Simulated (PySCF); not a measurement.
# What KT2 and PBE0 cost for C3H10B4

C3H10B4 has 17 atoms, and is taken here as neutral and with spin multiplicity 1. An NMR calculation at the PBE0/pcSseg-1 level (169 basis functions) took 26 s in PySCF, on 1 thread of an Intel Xeon Platinum 8488C (Sapphire Rapids). Every run below took under a minute.

Neighbour distances include: C–C 1.42 to 1.50 Å, B–C 1.52 to 1.76 Å, B–B 1.73 to 1.78 Å, C–H 1.10 Å. NMR calculations, computed with PySCF 2.14.0 (with in-house routines). Settings: pcSseg-1 (169 functions); density fitting. Each run used 1 thread of an Intel Xeon Platinum 8488C (Sapphire Rapids).

| Method | Mean C shielding (ppm) | Mean H shielding (ppm) | HOMO–LUMO gap (eV) | Wall time | Notes |
| --- | --- | --- | --- | --- | --- |
| KT2 | 90.8 | 29.28 | 5.30 | 29 s |  |
| PBE0 | 86.4 | 29.39 | 7.23 | 26 s | also field gradients and fields on a grid |

No cost ratio is given, since the runs differ in settings.

Each time is the wall time of a single run on a shared host, where other jobs can slow it. The results hold for the settings shown, and need not be converged.
